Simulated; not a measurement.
What HF and r²SCAN cost for Si2NH3F2

Si2NH3F2 (SMILES F[SiH]=N[SiH2]F) has 8 atoms, and is taken here as neutral and with spin multiplicity 1. A run at the r²SCAN-D4/def2-SVP level (93 basis functions) needed 2.0 s, on 1 thread of an Intel Xeon Platinum 8375C (Ice Lake).

Neighbour distances: Si–F 1.61 to 1.62 Å, Si–N 1.60 to 1.71 Å, Si–H 1.44 to 1.46 Å. Single points, run with an electronic-structure code. Each one ran with 1 thread of an Intel Xeon Platinum 8375C (Ice Lake).

Method     Basis                    Energy (hartree)  HOMO–LUMO gap (eV)  Wall time  Notes
r²SCAN-D4  def2-SVP (93 functions)  −834.79082        4.60                2.0 s      no search from other starts
HF         STO-3G (36 functions)    −822.73789        –                   0.26 s

No cost ratio is given, since the runs differ in settings.

The r²SCAN-D4/def2-SVP run was launched with:
    dft run input.yaml --threads 1 --pin off --max-ram 2610MiB --events-out events.jsonl --progress --plain --runs-dir runs

Each time is the wall time of a single run on a host shared with other jobs, which makes it rough. The program was a development build of December 2026, and later builds may differ in speed. Unless noted, its times include a search for a lower state from other starts. The results hold for the settings shown, and need not be converged.
